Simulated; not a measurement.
# CH4AlBO at 6 levels of theory: results, times and hardware

CH4AlBO has 8 atoms, and is taken here as neutral and with spin multiplicity 1. A run at the CCSD(T)/def2-TZVPP level (191 basis functions) finished in 32 s, on 2 threads of an Arm Neoverse V2. Every run below took under a minute.

Neighbour distances include: Al–O 1.74 Å, Al–C 2.03 Å, Al–B 2.10 Å, C–O 1.39 Å. Single points, run with an electronic-structure code. Settings: def2-TZVPP (191 functions). Hardware for each run: 2 threads of an Arm Neoverse V2.

| Method | Energy (hartree) | Correlation energy (hartree) | HOMO–LUMO gap (eV) | Wall time | Notes |
| --- | --- | --- | --- | --- | --- |
| PBE-D4 | −382.75733 | – | – | 1.6 s |  |
| r²SCAN-D4 | −382.96148 | – | – | 3.5 s |  |
| B3LYP-D4 | −383.10048 | – | – | 2.4 s |  |
| PBE0-D4 | −382.78635 | – | 5.31 | 2.2 s |  |
| ωB97M-V | −382.98917 | – | – | 8.0 s |  |
| CCSD(T) | −382.33801 | −0.64396 | – | 32 s | 8 frozen orbitals |

At the same numerical settings on the same kind of machine, r²SCAN-D4 took about 2.2 times as long as PBE-D4, ωB97M-V about 5.0 times and CCSD(T) about 20 times.

The CCSD(T) run was launched with `dft run in.yaml --threads 2 --pin off --events-out ev --progress --plain --max-ram 4352MiB`.

Each time is the wall time of a single run on a host shared with other jobs, which makes it rough. The program was a development build of December 2026, and later builds may differ in speed. Unless noted, its times include a search for a lower state from other starts. Results belong to these settings; their convergence is not shown here.
